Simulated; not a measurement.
CH9NSi: results and run times by method

CH9NSi has 12 atoms, and is taken here as neutral and with spin multiplicity 1. A run at the CCSD(T)/def2-TZVPP level (230 basis functions) needed 56 s, on 4 threads of an Arm Neoverse V1. Every run below took under a minute.

Neighbour distances include: Si–N 1.73 Å, Si–C 1.86 Å, Si–H 1.49 to 1.50 Å, N–H 1.01 Å. No bond of normal length joins CH7NSi and H2, which come within 2.71 Å. The geometry need not be a minimum. Single points, run with an electronic-structure code. Each one ran with 4 threads of an Arm Neoverse V1.

Method     Basis                       Energy (hartree)  Correlation energy (hartree)  HOMO–LUMO gap (eV)  Wall time  Notes
LDA        def2-TZVPP (230 functions)  −385.75333        –                             –                   0.85 s
PBE-D4     def2-TZVPP (230 functions)  −387.53423        –                             –                   1.3 s
B97M-V     def2-TZVPP (230 functions)  −387.73875        –                             –                   6.5 s
r²SCAN-D4  def2-TZVPP (230 functions)  −387.73488        –                             –                   2.5 s
HF         STO-3G (28 functions)       −381.96088        –                             –                   0.10 s
B3LYP-D4   def2-TZVPP (230 functions)  −387.86872        –                             –                   1.6 s
PBE0-D4    def2-TZVPP (230 functions)  −387.58112        –                             8.01                1.8 s
ωB97M-V    def2-TZVPP (230 functions)  −387.73029        –                             –                   6.0 s
B2PLYP     def2-TZVPP (230 functions)  −387.61048        –                             –                   3.3 s      7 frozen orbitals
MP2        def2-QZVPP (454 functions)  −387.16098        −0.59876                      –                   14 s       7 frozen orbitals
RPA@PBE    def2-TZVPP (230 functions)  −387.50404        −0.99278                      –                   3.3 s      7 frozen orbitals
CCSD(T)    def2-TZVPP (230 functions)  −387.17637        −0.62886                      –                   56 s       7 frozen orbitals

With matching settings and hardware, B2PLYP/def2-TZVPP took about 2.5 times as long as PBE-D4/def2-TZVPP, RPA@PBE/def2-TZVPP about 2.5 times and CCSD(T)/def2-TZVPP about 43 times. No ratio to PBE-D4/def2-TZVPP is drawn for MP2/def2-QZVPP, since the runs differ in settings.

The CCSD(T)/def2-TZVPP run was launched with:
    dft run in.yaml --threads 4 --pin off --events-out ev --progress --plain --max-ram 9574MiB

Each time is the wall time of a single run on a host shared with other jobs, which makes it rough. The times of the program are those of a development build of December 2026. Unless noted, its times include a search for a lower state from other starts. The results hold for the settings shown, and need not be converged.
